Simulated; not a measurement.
# What PBE and CCSD(T) cost for SnN2H4

SnN2H4 has 7 atoms, and is taken here as neutral and with spin multiplicity 3, which need not be its ground state. A run at the CCSD(T)/def2-TZVP level (136 basis functions) needed 2.0 min, on 2 threads of an Arm Neoverse V2. Every run below took under five minutes.

Neighbour distances: Sn–N 2.02 Å, N–H 1.01 Å. Single points, computed with an electronic-structure code. Settings: def2-TZVP (136 functions); unrestricted; no search from other starts; core potential. Hardware for each run: 4 threads of an Arm Neoverse V2.
- PBE-D4 (started from an earlier run): 2.1 s; energy −326.03589 hartree
- r²SCAN-D4 (started from an earlier run): 5.0 s; energy −326.18582 hartree
- PBE0-D4: 4.8 s; energy −326.04347 hartree

No ratio to PBE-D4 is drawn for r²SCAN-D4 or PBE0-D4, because of different settings or a start from an earlier run.

Another geometry was used too. Neighbour distances: Sn–N 2.10 Å, N–H 1.02 Å. Single point, computed with an electronic-structure code. Settings: def2-TZVP (136 functions); unrestricted; core potential. CCSD(T) (6 frozen orbitals) took 2.0 min on 2 threads of an Arm Neoverse V2. Result: energy −325.33622 hartree, correlation energy −0.75286 hartree.

The CCSD(T) run was launched with `dft run input.yaml --threads 2 --pin off --max-ram 5220MiB --events-out events.jsonl --progress --plain --runs-dir runs`.

Times are wall-clock times, each measured once on a host shared with other jobs, which makes it rough. The times of the program are those of a development build of December 2026. Unless noted, its times include a search for a lower state from other starts. The results hold for the settings shown, and need not be converged.
